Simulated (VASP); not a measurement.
# What PBE and HSE06 cost for ThCd

The system is a crystal of composition ThCd. A run at the HSE06 level (2 atoms, 6×6×6 k mesh) finished in 52 min in VASP, with 1 MPI rank on an Intel Xeon.

Cell: 2 atoms, space group Pm-3m, edges of 3.848 Å, angles of 90°, 28.49 Å³ per atom. Single points, run with VASP 6.6.1. Settings: no spin polarisation.

| Method | Basis | k mesh | Gap (eV) | Pressure (GPa) | Wall time | Hardware |
| --- | --- | --- | --- | --- | --- | --- |
| PBE | PAW (Cd, Th), 500 eV | 10×10×10 | none | 0.1 | 27 s | 1 MPI rank, Intel Xeon Platinum 8488C (Sapphire Rapids) |
| r²SCAN | PAW (Cd, Th), 800 eV | 10×10×10 | none | −0.2 | 4.5 min | 1 MPI rank, AMD EPYC (Zen 5) |
| HSE06 | PAW (Cd, Th), 400 eV | 6×6×6 | none | −0.3 | 52 min | 1 MPI rank, Intel Xeon |

No ratio to PBE is drawn for r²SCAN or HSE06, since the runs differ in hardware and settings. The times of r²SCAN and HSE06 include a first step with PBE, which took 52 s and 18 s.

Each step of the HSE06 run was launched with `mpirun -np 1 vasp_std > vasp.out`.

Times are wall-clock times, each measured once on a shared host, where other jobs can slow it. The results hold for the settings shown, and need not be converged.
